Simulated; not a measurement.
# What PBE and PBE0 cost for C4H4Cu

C4H4Cu has 9 atoms, and is taken here with a charge of +1 and with spin multiplicity 3, which need not be its ground state. A run at the PBE0-D4/def2-TZVP level (193 basis functions) took 10 s, on 4 threads of an Intel Xeon Platinum 8581C (Emerald Rapids). Every run below took under a minute.

Neighbour distances: Cu–C 2.11 Å, C–C 1.23 Å, C–H 1.08 Å. Single points, run with an electronic-structure code. Settings: def2-TZVP (193 functions); unrestricted; no search from other starts. Each one ran with 4 threads of an Intel Xeon Platinum 8581C (Emerald Rapids).

| Method | Energy (hartree) | Wall time | Notes |
| --- | --- | --- | --- |
| PBE-D4 | −1794.43134 | 4.6 s | started from an earlier run |
| r²SCAN-D4 | −1794.77043 | 8.5 s | started from an earlier run |
| PBE0-D4 | −1794.42834 | 10 s |  |

No ratio to PBE-D4 is drawn for r²SCAN-D4 or PBE0-D4, because of different settings or a start from an earlier run.

The PBE0-D4 run was launched with `dft run in.yaml --threads 4 --pin off --events-out ev --progress --plain --max-ram 3916MiB`.

Each time is the wall time of a single run on a host shared with other jobs, which makes it rough. The program was a development build of December 2026, and later builds may differ in speed. The results hold for the settings shown, and need not be converged.
